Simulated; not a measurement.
# What PBE and r²SCAN cost for YAl3N4

The system is a crystal of composition YAl3N4. A run at the r²SCAN level (8 atoms, 8×8×8 k mesh) needed 11 s, on 2 threads of an Arm Neoverse V2. Every run below took under a minute.

Cell: 8 atoms, space group I4/mmm, edges of 5.200 Å, angles of 129.3°, 129.3° and 74.5°, 10.26 Å³ per atom. Single points with forces, stress and bands on a path, run with an electronic-structure code. Settings: an 8×8×8 k mesh; no spin polarisation. Each run used 2 threads of an Arm Neoverse V2.

| Method | Basis | Gap (eV) | Pressure (GPa) | Largest force (eV/Å) | Wall time |
| --- | --- | --- | --- | --- | --- |
| PBE | PAW, 420 eV | 1.98 | 4.0 | 0.083 | 4.4 s |
| r²SCAN | PAW, 500 eV | 2.62 | 0.0 | 0.000 | 11 s |

No ratio is drawn from the two times, since the runs differ in settings.

The r²SCAN run was launched with `dft run input.yaml --threads 2 --pin off --max-ram 3686MiB --backend cpu --events-out ev --progress --plain --runs-dir out`.

Times are wall-clock times, each measured once on a host shared with other jobs, which makes it rough. The times of the program are those of a development build of December 2026. Gaps are read on the k mesh, which can miss the band edges. The results hold for the settings shown, and need not be converged.
